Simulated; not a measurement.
# SnSi2N2H8 at 3 levels of theory: results, times and hardware

SnSi2N2H8 (SMILES [SiH3][NH][Sn][NH][SiH3]) has 13 atoms, and is taken here as neutral and with spin multiplicity 1. A run at the CCSD(T)/def2-SVP level (130 basis functions) finished in 22 s, on 2 threads of an Intel Xeon Platinum 8488C (Sapphire Rapids). Every run below took under a minute.

Neighbour distances: Sn–N 2.06 to 2.07 Å, Si–N 1.73 to 1.74 Å, Si–H 1.50 Å, N–H 1.02 Å. Single points, run with an electronic-structure code. Settings: core potential. Hardware for each run: 2 threads of an Intel Xeon Platinum 8488C (Sapphire Rapids).

| Method | Basis | Energy (hartree) | Correlation energy (hartree) | Wall time | Notes |
| --- | --- | --- | --- | --- | --- |
| MP2 | def2-TZVPP (308 functions) | −905.91704 | −0.99570 | 13 s | 16 frozen orbitals |
| CCSD(T) | def2-SVP (130 functions) | −905.29140 | −0.72696 | 22 s | 16 frozen orbitals |

No cost ratio is given, since the runs differ in settings.

Another geometry was used too. Neighbour distances: Sn–N 2.07 to 2.08 Å, Si–N 1.73 to 1.74 Å, Si–H 1.47 Å, N–H 1.01 Å. Single point, run with an electronic-structure code. Settings: def2-SVP (130 functions); no search from other starts; core potential. r²SCAN-D4 took 2.3 s on 2 threads of an Intel Xeon Platinum 8488C (Sapphire Rapids). Result: energy −907.34974 hartree, HOMO–LUMO gap 3.62 eV.

The CCSD(T)/def2-SVP run was launched with `dft run input.yaml --threads 2 --pin off --max-ram 6090MiB --events-out events.jsonl --progress --plain --runs-dir runs`.

Each time is the wall time of a single run on a shared host, where other jobs can slow it. The times of the program are those of a development build of December 2026. Unless noted, its times include a search for a lower state from other starts. Results belong to these settings; their convergence is not shown here.
